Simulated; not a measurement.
# SnSiNH4Cl at 3 levels of theory: results, times and hardware

SnSiNH4Cl (SMILES [Cl][Sn-]1[NH2+][SiH2]1) has 8 atoms, and is taken here as neutral and with spin multiplicity 1. A run at the CCSD(T)/def2-SVP level (96 basis functions) needed 17 s, on 1 thread of an Arm Neoverse V1. Every run below took under a minute.

Neighbour distances include: Sn–Cl 2.45 Å, Sn–Si 2.61 Å, Sn–N 2.42 Å, Si–N 1.85 Å. Single points, run with an electronic-structure code. Settings: core potential. Each one ran with 1 thread of an Arm Neoverse V1.

| Method | Basis | Energy (hartree) | Correlation energy (hartree) | Wall time | Notes |
| --- | --- | --- | --- | --- | --- |
| MP2 | def2-TZVPP (221 functions) | −1019.52440 | −0.84289 | 17 s | 15 frozen orbitals |
| CCSD(T) | def2-SVP (96 functions) | −1018.90939 | −0.56371 | 17 s | 15 frozen orbitals |

No cost ratio is given, since the runs differ in settings.

Another geometry was used too. Neighbour distances include: Sn–Cl 2.38 Å, Sn–Si 2.59 Å, Sn–N 2.45 Å, Si–N 1.85 Å. Single point, run with an electronic-structure code. Settings: def2-SVP (96 functions); no search from other starts; core potential. r²SCAN-D4 took 4.5 s on 1 thread of an Arm Neoverse V1. Result: energy −1020.93374 hartree, HOMO–LUMO gap 3.68 eV.

The CCSD(T)/def2-SVP run was launched with `dft run input.yaml --threads 1 --pin off --max-ram 2610MiB --events-out events.jsonl --progress --plain --runs-dir runs`.

Each time is the wall time of a single run on a shared host, where other jobs can slow it. The times of the program are those of a development build of December 2026. Unless noted, its times include a search for a lower state from other starts. Results belong to these settings; their convergence is not shown here.
